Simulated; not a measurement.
Timings for C2H6AlO: HF and r²SCAN

C2H6AlO has 10 atoms, and is taken here with a charge of +1 and with spin multiplicity 1. A run at the r²SCAN-D4/def2-SVP level (90 basis functions) finished in 2.6 s, on 1 thread of an Arm Neoverse V2. Every run below took under ten seconds.

Neighbour distances include: Al–O 1.82 Å, Al–C 2.00 to 2.44 Å, C–O 1.49 Å, C–C 1.54 Å. Single points, computed with an electronic-structure code. Hardware for each run: 1 thread of an Arm Neoverse V2.

Method     Basis                    Energy (hartree)  Wall time  Notes
r²SCAN-D4  def2-SVP (90 functions)  −396.91551        2.6 s      no search from other starts
HF         STO-3G (30 functions)    −391.07139        0.14 s

No ratio is drawn from the two times, since the runs differ in settings.

The r²SCAN-D4/def2-SVP run was launched with:
    dft run input.yaml --threads 1 --pin off --max-ram 2610MiB --events-out events.jsonl --progress --plain --runs-dir runs

Each time is the wall time of a single run on a shared host, where other jobs can slow it. The times of the program are those of a development build of December 2026. Unless noted, its times include a search for a lower state from other starts. Results belong to these settings; their convergence is not shown here.
